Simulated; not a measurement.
# MnC: results and run times by method

The system is a crystal of composition MnC. A relaxation of cell and atoms at the r²SCAN level (2 atoms, 15×15×15 k mesh) finished in 44 s, on 1 thread of an Intel Xeon Platinum 8488C (Sapphire Rapids).

Starting cell: 2 atoms, space group Fm-3m, edges of 3.047 Å, angles of 60°, 10.00 Å³ per atom. Relaxations of cell and atoms, computed with an electronic-structure code. Settings: spin-polarised.

| Method | Basis | k mesh | Relaxed volume (Å³/atom) | Gap (eV) | Net moment (μB) | Wall time | Hardware |
| --- | --- | --- | --- | --- | --- | --- | --- |
| PBE | PAW, 420 eV | 16×16×16 | 8.49 | none | 1.95 | 28 s | 2 threads, Arm Neoverse V1 |
| PBEsol | PAW, 420 eV | 16×16×16 | 8.02 | none | 1.41 | 27 s | 2 threads, Arm Neoverse V1 |
| r²SCAN | PAW, 500 eV | 15×15×15 | 8.84 | none | 2.67 | 44 s | 1 thread, Intel Xeon Platinum 8488C (Sapphire Rapids) |

No ratio to PBE is drawn for r²SCAN, since the runs differ in hardware and settings.

The r²SCAN run was launched with `dft run input.yaml --threads 1 --pin off --max-ram 3072MiB --backend cpu --events-out ev --progress --plain --runs-dir out`.

Each time is the wall time of a single run on a shared host, where other jobs can slow it. The times of the program are those of a development build of December 2026. With spin, its times can include a search for a lower state. Results belong to these settings; their convergence is not shown here.
